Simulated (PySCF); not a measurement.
# The cost of calculations on TmH12O6

TmH12O6 has 19 atoms, and is taken here with a charge of +3 and with spin multiplicity 1. A run at the B3LYP level (177 basis functions) needed 13 s in PySCF, on 4 threads of an Arm Neoverse V1, building on an earlier run. Every run below took under a minute.

Neighbour distances: Tm–O 2.32 Å, O–H 0.99 Å. Single points with forces, computed with PySCF 2.14.0. Settings: Tm lcecp-1-SVP with ECP58, O def2-SVP, H def2-SVP (177 functions); density fitting; 12 f electrons in the core, outside the multiplicity; started from an earlier run. Each run used 4 threads of an Arm Neoverse V1.
- PBE: 11 s; energy −495.75827 hartree, HOMO–LUMO gap 7.23 eV
- HF: 5.8 s; energy −493.50240 hartree, HOMO–LUMO gap 18.38 eV
- B3LYP: 13 s; energy −496.27267 hartree, HOMO–LUMO gap 9.59 eV
- CAM-B3LYP: 18 s; energy −496.07540 hartree, HOMO–LUMO gap 12.94 eV

No ratio to PBE is drawn for B3LYP or CAM-B3LYP, because of a start from an earlier run.

The B3LYP run was launched with `OMP_NUM_THREADS=4 python run.py`.

Each time is the wall time of a single run on a shared host, where other jobs can slow it. The results hold for the settings shown, and need not be converged.
